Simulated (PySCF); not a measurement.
# The cost of calculations on C6H6O

C6H6O (SMILES OC12C=CC1C=C2) has 13 atoms, and is taken here as neutral and with spin multiplicity 1. An NMR calculation at the HSE06/def2-TZVP level (253 basis functions) finished in 65 s in PySCF, on 1 thread of an Arm Neoverse V1. Every run below took under five minutes.

Neighbour distances: C–O 1.39 Å, C–C 1.33 to 1.56 Å, O–H 0.96 Å, C–H 1.07 to 1.08 Å. NMR calculations with field gradients, run with PySCF 2.14.0 (with in-house routines). Settings: density fitting. Each one ran with 1 thread of an Arm Neoverse V1.

| Method | Basis | Mean C shielding (ppm) | Mean H shielding (ppm) | HOMO–LUMO gap (eV) | Wall time |
| --- | --- | --- | --- | --- | --- |
| HSE06 | def2-TZVP (253 functions) | 59.8 | 26.41 | 5.50 | 65 s |
| PBE0 | pcSseg-1 (149 functions) | 57.5 | 26.18 | 6.36 | 14 s |

No cost ratio is given, since the runs differ in settings.

Times are wall-clock times, each measured once on a host shared with other jobs, which makes it rough. The results hold for the settings shown, and need not be converged.
